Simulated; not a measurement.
# CH6AlNO2Si at 3 levels of theory: results, times and hardware

CH6AlNO2Si (SMILES [NH2][Al]([OH])[SiH]1CO1) has 12 atoms, and is taken here as neutral and with spin multiplicity 3, which need not be its ground state. A run at the MP2/def2-mTZVPP level (170 basis functions) took 16 s, on 4 threads of an Arm Neoverse V2. Every run below took under a minute.

Neighbour distances include: Al–Si 2.43 Å, Si–O 1.69 Å, Al–O 1.69 Å, Al–N 1.77 Å. Single points with forces, run with an electronic-structure code. Settings: unrestricted. Each one ran with 4 threads of an Arm Neoverse V2.

| Method | Basis | Energy (hartree) | Correlation energy (hartree) | Dipole (D) | Wall time | Notes |
| --- | --- | --- | --- | --- | --- | --- |
| RPBE | def2-TZVPP (292 functions) | −778.85710 | – | 2.01 | 20 s |  |
| PBE0 | def2-mTZVPP (170 functions) | −778.37054 | – | 1.30 | 8.5 s |  |
| MP2 | def2-mTZVPP (170 functions) | −777.31908 | −0.88790 | – | 16 s | 14 frozen orbitals |

No ratio to RPBE/def2-TZVPP is drawn for PBE0/def2-mTZVPP or MP2/def2-mTZVPP, since the runs differ in settings.

The MP2/def2-mTZVPP run was launched with `dft run in.yaml --threads 4 --pin off --events-out ev --progress --plain --max-ram 10444MiB`.

Times are wall-clock times, each measured once on a shared host, where other jobs can slow it. The times of the program are those of a development build of December 2026. Unless noted, its times include a search for a lower state from other starts. Results belong to these settings; their convergence is not shown here.
